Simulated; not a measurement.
# Timings for C32H20MnN4: PBE, B2PLYP and more

C32H20MnN4 has 57 atoms, and is taken here with a charge of +1 and with spin multiplicity 5, which need not be its ground state. A run at the B2PLYP/def2-SVP level (635 basis functions) needed 24 s, on one NVIDIA H100 GPU and 2 threads of an AMD EPYC 7R13 (Zen 3), building on an earlier run. Every run below took under a minute.

Neighbour distances: Mn–N 1.99 to 2.01 Å, C–N 1.38 to 1.39 Å, C–C 1.36 to 1.49 Å, C–H 1.09 Å. Single points, run with an electronic-structure code. Settings: def2-SVP (635 functions); unrestricted; no search from other starts; density fitting. Each one ran with one NVIDIA H100 GPU and 2 threads of an AMD EPYC 7R13 (Zen 3).

| Method | Energy (hartree) | Wall time | Notes |
| --- | --- | --- | --- |
| BLYP-D4 | −2599.89630 | 8.5 s | started from an earlier run |
| PBE-D4 | −2598.31702 | 8.0 s | started from an earlier run |
| r²SCAN-D4 | −2599.43146 | 9.5 s | started from an earlier run |
| B3LYP-D4 | −2600.38061 | 12 s | started from an earlier run |
| PBE0-D4 | −2598.41117 | 9.0 s |  |
| B2PLYP | −2598.43548 | 24 s | 41 frozen orbitals; started from an earlier run |

No ratio to PBE-D4 is drawn for the higher levels, because of different settings or a start from an earlier run.

The B2PLYP run was launched with `dft run in.yaml --threads 2 --pin off --events-out ev --progress --plain --max-ram 20480MiB --backend cuda --devices 0, --max-vram 18GiB`.

Times are wall-clock times, each measured once on a shared host, where other jobs can slow it. Other jobs may have used the GPU too. The times of the program are those of a development build of December 2026. Results belong to these settings; their convergence is not shown here.
